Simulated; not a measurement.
# The cost of calculations on SiNH4F3

SiNH4F3 has 9 atoms, and is taken here as neutral and with spin multiplicity 1. A geometry optimisation at the B3LYP-D4/cc-pVDZ level (94 basis functions) needed 16 s, on 2 threads of an Arm Neoverse V1. Every run below took under a minute.

Neighbour distances at the start: Si–F 1.63 Å, Si–H 1.46 Å, N–H 1.02 to 1.04 Å. No bond of normal length joins SiHF3 and NH3, which come within 1.87 Å. Geometry optimisation, run with an electronic-structure code. Settings: cc-pVDZ (94 functions). B3LYP-D4 took 16 s on 2 threads of an Arm Neoverse V1. Result: energy −646.38167 hartree, dipole 1.83 D.

Neighbour distances at the start: Si–F 1.62 to 1.65 Å, Si–H 1.47 Å, N–H 1.02 Å. No bond of normal length joins SiHF3 and NH3, which come within 2.18 Å. Geometry optimisation, computed with an electronic-structure code. Settings: cc-pVDZ (94 functions). PBE0 took 16 s on 2 threads of an Arm Neoverse V1. Result: energy −645.88169 hartree, dipole 1.85 D.

The B3LYP-D4 run was launched with `dft run input.yaml --threads 2 --pin off --max-ram 3072MiB --backend cpu --events-out ev --progress --plain --runs-dir out`.

Times are wall-clock times, each measured once on a host shared with other jobs, which makes it rough. The times of the program are those of a development build of December 2026. Unless noted, its times include a search for a lower state from other starts. Results belong to these settings; their convergence is not shown here.
